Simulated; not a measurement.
# How long does CCSD(T) take for C5H9ClGe?

C5H9ClGe (SMILES [Cl][GeH2][CH]1C=CCC1) has 16 atoms, and is taken here as neutral and with spin multiplicity 1. A run at the CCSD(T)/def2-SVP level (165 basis functions) took 67 s, on 4 threads of an AMD EPYC 7R43 (Zen 3). Every run below took under five minutes.

Neighbour distances include: Ge–Cl 2.20 Å, Ge–C 1.99 Å, C–C 1.35 to 1.55 Å, Ge–H 1.55 Å. Single points, computed with an electronic-structure code. Each run used 4 threads of an AMD EPYC 7R43 (Zen 3).

| Method | Basis | Energy (hartree) | Correlation energy (hartree) | Wall time | Notes |
| --- | --- | --- | --- | --- | --- |
| MP2 | def2-TZVPP (371 functions) | −2730.82711 | −1.27546 | 24 s | 19 frozen orbitals |
| CCSD(T) | def2-SVP (165 functions) | −2730.06695 | −1.14724 | 67 s | 19 frozen orbitals |

No ratio is drawn from the two times, since the runs differ in settings.

Another geometry was used too. Neighbour distances include: Ge–Cl 2.10 Å, Ge–C 2.02 Å, C–C 1.32 to 1.54 Å, Ge–H 1.52 Å. Single point, computed with an electronic-structure code. Settings: def2-SVP (165 functions); no search from other starts. r²SCAN-D4 took 3.3 s on 4 threads of an AMD EPYC 7R43 (Zen 3). Result: energy −2732.47069 hartree.

The CCSD(T)/def2-SVP run was launched with `dft run input.yaml --threads 4 --pin off --max-ram 7830MiB --events-out events.jsonl --progress --plain --runs-dir runs`.

Times are wall-clock times, each measured once on a shared host, where other jobs can slow it. The times of the program are those of a development build of December 2026. Unless noted, its times include a search for a lower state from other starts. The results hold for the settings shown, and need not be converged.
